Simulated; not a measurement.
# The cost of calculations on Ga12P12H32

Ga12P12H32 has 56 atoms, and is taken here with a charge of −1 and with spin multiplicity 2. A run at the PBE0-D4/def2-TZVP level (1212 basis functions) needed 36 s, on one NVIDIA H100 GPU and 11 threads of an AMD EPYC 7R13 (Zen 3). Every run below took under a minute.

Neighbour distances: Ga–P 2.33 to 2.45 Å, Ga–H 1.57 to 1.59 Å, P–H 1.43 Å. Single points, computed with an electronic-structure code. Settings: def2-TZVP (1212 functions); unrestricted; no search from other starts; density fitting. Each run used one NVIDIA H100 GPU and 11 threads of an AMD EPYC 7R13 (Zen 3).

| Method | Energy (hartree) | Wall time | Notes |
| --- | --- | --- | --- |
| PBE-D4 | −27209.18512 | 14 s | started from an earlier run |
| PBE0-D4 | −27210.04035 | 36 s |  |

No cost ratio is given, since the runs differ in settings. The highest filled level lies above zero in at least one run, where the extra charge is then held only by the finite basis.

The PBE0-D4 run was launched with `dft run in.yaml --threads 11 --pin off --events-out ev --progress --plain --max-ram 110592MiB --backend cuda --devices 0, --max-vram 75GiB`.

Each time is the wall time of a single run on a shared host, where other jobs can slow it. The program was a development build of December 2026, and later builds may differ in speed. The results hold for the settings shown, and need not be converged.
